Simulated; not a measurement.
# The cost of calculations on Ga32N31Cl

The system is a supercell of composition Ga32N31Cl with a charge of −1 per cell. A run at the HSE06 level (64 atoms, 1×1×1 shifted k mesh) needed 28 s, on one NVIDIA GB200 GPU and 8 threads of an Arm Neoverse V2. Every run below took under a minute.

Cell: 64 atoms, edges of 8.996 Å, angles of 90°, 11.38 Å³ per atom. Single point with forces, populations and analysis of states, run with an electronic-structure code. Settings: plane waves to 420 eV with PAW; a 1×1×1 shifted k mesh; spin-polarised; symmetry off. HSE06 took 28 s on one NVIDIA GB200 GPU and 8 threads of an Arm Neoverse V2. Result: gap 0.40 eV, largest force 0.109 eV/Å, net moment 1.00 μB.

At one k point in this cell, the results of HSE06 may be off.

Starting cell: 64 atoms, edges of 8.996 Å, angles of 90°, 11.38 Å³ per atom. Its atoms' positions may differ from those above. Relaxation of the atoms, computed with an electronic-structure code. Further output: populations. Settings: plane waves to 420 eV with PAW; a 1×1×1 shifted k mesh; spin-polarised; symmetry off. PBEsol took 7.2 s on one NVIDIA GB200 GPU and 8 threads of an Arm Neoverse V2. Result: gap 0.10 eV, net moment 0.99 μB.

The HSE06 run was launched with `dft run in.yaml --threads 8 --pin off --max-ram 118750MiB --runs-dir r --events-out ev --progress --plain --backend cuda --devices 0, --max-vram 170GiB`.

Times are wall-clock times, each measured once on a host shared with other jobs, which makes it rough. Other jobs may have used the GPU too. The times of the program are those of a development build of December 2026. With spin, its times can include a search for a lower state. Gaps lie between the cell's highest filled and lowest empty level on the k mesh. The 1×1×1 mesh is coarse, and a denser one would cost more. The results hold for the settings shown, and need not be converged.
